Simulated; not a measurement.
# MgSiH3S: results and run times by method

MgSiH3S has 6 atoms, and is taken here with a charge of +1 and with spin multiplicity 1. A run at the r²SCAN-D4/def2-SVP level (69 basis functions) needed 4.2 s, on 1 thread of an Intel Xeon at 2.5 GHz (Skylake/Cascade Lake). Every run below took under ten seconds.

Neighbour distances: Mg–Si 2.47 Å, S–H 1.33 Å, Si–H 1.53 Å. No bond of normal length joins MgSiH and H2S, which come within 3.12 Å. Single points, run with an electronic-structure code. Hardware for each run: 1 thread of an Intel Xeon at 2.5 GHz (Skylake/Cascade Lake).
- r²SCAN-D4 (def2-SVP, 69 functions; no search from other starts): 4.2 s; energy −888.87137 hartree
- HF (STO-3G, 30 functions): 0.76 s; energy −877.41655 hartree

No ratio is drawn from the two times, since the runs differ in settings.

The r²SCAN-D4/def2-SVP run was launched with `dft run input.yaml --threads 1 --pin off --max-ram 2610MiB --events-out events.jsonl --progress --plain --runs-dir runs`.

Each time is the wall time of a single run on a shared host, where other jobs can slow it. The times of the program are those of a development build of December 2026. Unless noted, its times include a search for a lower state from other starts. Results belong to these settings; their convergence is not shown here.
